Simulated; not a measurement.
# C6H7NO: results and run times by method

C6H7NO (SMILES Cc1c[nH]c(C=O)c1) has 15 atoms, and is taken here as neutral and with spin multiplicity 1. A run at the CCSD(T)/def2-SVP level (147 basis functions) took 1.7 min, on 2 threads of an Intel Xeon at 2.5 GHz (Skylake/Cascade Lake). Every run below took under five minutes.

Neighbour distances include: C–O 1.22 Å, C–N 1.36 to 1.37 Å, C–C 1.40 to 1.50 Å, N–H 1.01 Å. Single points, computed with an electronic-structure code. Each run used 2 threads of an Intel Xeon at 2.5 GHz (Skylake/Cascade Lake).

| Method | Basis | Energy (hartree) | Correlation energy (hartree) | Wall time | Notes |
| --- | --- | --- | --- | --- | --- |
| MP2 | def2-TZVPP (346 functions) | −362.11798 | −1.39768 | 43 s | 8 frozen orbitals |
| CCSD(T) | def2-SVP (147 functions) | −361.54763 | −1.23177 | 1.7 min | 8 frozen orbitals |

No ratio is drawn from the two times, since the runs differ in settings.

Another geometry was used too. Neighbour distances include: C–O 1.21 Å, C–N 1.34 to 1.37 Å, C–C 1.38 to 1.49 Å, N–H 1.01 Å. Single point, run with an electronic-structure code. Settings: def2-SVP (147 functions); no search from other starts. r²SCAN-D4 took 4.5 s on 2 threads of an Intel Xeon at 2.5 GHz (Skylake/Cascade Lake). Result: energy −362.35606 hartree, HOMO–LUMO gap 3.81 eV.

The CCSD(T)/def2-SVP run was launched with `dft run input.yaml --threads 2 --pin off --max-ram 5220MiB --events-out events.jsonl --progress --plain --runs-dir runs`.

Each time is the wall time of a single run on a host shared with other jobs, which makes it rough. The program was a development build of December 2026, and later builds may differ in speed. Unless noted, its times include a search for a lower state from other starts. The results hold for the settings shown, and need not be converged.
